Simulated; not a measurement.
# Timings for MgAlNH3OF: HF and r²SCAN

MgAlNH3OF has 8 atoms, and is taken here as neutral and with spin multiplicity 1. A run at the r²SCAN-D4/def2-SVP level (93 basis functions) needed 5.1 s, on 1 thread of an Intel Xeon at 2.5 GHz (Skylake/Cascade Lake). Every run below took under ten seconds.

Neighbour distances include: Mg–Al 2.84 Å, Al–O 1.64 Å, Mg–F 1.71 Å, Al–N 1.76 Å. Single points, computed with an electronic-structure code. Hardware for each run: 1 thread of an Intel Xeon at 2.5 GHz (Skylake/Cascade Lake).

| Method | Basis | Energy (hartree) | Wall time | Notes |
| --- | --- | --- | --- | --- |
| r²SCAN-D4 | def2-SVP (93 functions) | −673.80217 | 5.1 s | no search from other starts |
| HF | STO-3G (36 functions) | −663.54387 | 0.57 s |  |

No cost ratio is given, since the runs differ in settings.

The r²SCAN-D4/def2-SVP run was launched with `dft run input.yaml --threads 1 --pin off --max-ram 2610MiB --events-out events.jsonl --progress --plain --runs-dir runs`.

Each time is the wall time of a single run on a host shared with other jobs, which makes it rough. The times of the program are those of a development build of December 2026. Unless noted, its times include a search for a lower state from other starts. The results hold for the settings shown, and need not be converged.
